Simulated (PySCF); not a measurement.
C4F10NO4S2: results and run times by method

C4F10NO4S2 (SMILES O=S(=O)([N-]S(=O)(=O)C(F)(F)C(F)(F)F)C(F)(F)C(F)(F)F) has 21 atoms, and is taken here with a charge of −1 and with spin multiplicity 1. An NMR calculation at the X3LYP/def2-SVP level (302 basis functions) took 45 s in PySCF, on 1 thread of an Arm Neoverse V1. Every run below took under a minute.

Neighbour distances include: S–O 1.43 Å, N–S 1.57 Å, C–S 1.92 Å, C–F 1.32 to 1.36 Å. NMR calculations, computed with PySCF 2.14.0 (with in-house routines). Settings: density fitting. Hardware for each run: 1 thread of an Arm Neoverse V1.

Method  Basis                     Mean C shielding (ppm)  HOMO–LUMO gap (eV)  Wall time
B97-D   pcSseg-1 (371 functions)  53.2                    6.04                30 s
KT3     pcSseg-1 (371 functions)  60.6                    6.06                27 s
X3LYP   def2-SVP (302 functions)  66.1                    8.20                45 s

No ratio to B97-D/pcSseg-1 is drawn for X3LYP/def2-SVP, since the runs differ in settings.

Each time is the wall time of a single run on a host shared with other jobs, which makes it rough. The results hold for the settings shown, and need not be converged.
